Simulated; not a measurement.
# C5H6AlN: results and run times by method

C5H6AlN (SMILES C#C[CH2][AlH][CH2]C#N) has 13 atoms, and is taken here as neutral and with spin multiplicity 1. A run at the r²SCAN-D4/def2-SVP level (132 basis functions) needed 0.84 s, on 2 threads of an AMD EPYC 9R45 (Zen 5). Every run below took under ten seconds.

Neighbour distances include: Al–C 2.00 to 2.02 Å, C–N 1.15 Å, C–C 1.20 to 1.45 Å, Al–H 1.54 Å. Single points, computed with an electronic-structure code. Hardware for each run: 2 threads of an AMD EPYC 9R45 (Zen 5).

| Method | Basis | Energy (hartree) | HOMO–LUMO gap (eV) | Wall time | Notes |
| --- | --- | --- | --- | --- | --- |
| r²SCAN-D4 | def2-SVP (132 functions) | −490.79100 | 4.22 | 0.84 s | no search from other starts |
| HF | STO-3G (45 functions) | −483.18830 | – | 0.12 s |  |

No cost ratio is given, since the runs differ in settings.

The r²SCAN-D4/def2-SVP run was launched with `dft run input.yaml --threads 2 --pin off --max-ram 5220MiB --events-out events.jsonl --progress --plain --runs-dir runs`.

Times are wall-clock times, each measured once on a shared host, where other jobs can slow it. The times of the program are those of a development build of December 2026. Unless noted, its times include a search for a lower state from other starts. The results hold for the settings shown, and need not be converged.
